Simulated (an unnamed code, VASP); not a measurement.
# CsHS at 2 levels of theory: results, times and hardware

The system is a crystal of composition CsHS. A relaxation of cell and atoms at the r²SCAN+rVV10 level (12 atoms, 4×4×4 k mesh) took 39 s in the unnamed code, on one NVIDIA H100 GPU and 2 threads of an AMD EPYC 7R13 (Zen 3).

Starting cell: 12 atoms, space group I4/m, edges of 7.274 Å, angles of 112.7°, 112.7° and 103.2°, 24.47 Å³ per atom. Relaxation of cell and atoms, computed with the unnamed code. Settings: plane waves to 500 eV with PAW; a 4×4×4 k mesh; no spin polarisation. r²SCAN+rVV10 took 39 s on one NVIDIA H100 GPU and 2 threads of an AMD EPYC 7R13 (Zen 3). Result: relaxed volume 25.16 Å³/atom, gap 3.81 eV.

The cell is the same as at the start above. Single point with forces and stress, run with VASP 6.6.1. Settings: plane waves to 500 eV with PAW (Cs_sv, H, S); a 4×4×4 k mesh; no spin polarisation; PBEsol. Result: gap 3.32 eV, pressure 0.0 GPa, largest force 0.061 eV/Å.

Times are wall-clock times, each measured once on a host shared with other jobs, which makes it rough. Other jobs may have used the GPU too. The times of the unnamed code are those of a development build of December 2026. Gaps are read on the k mesh, which can miss the band edges. The results hold for the settings shown, and need not be converged.
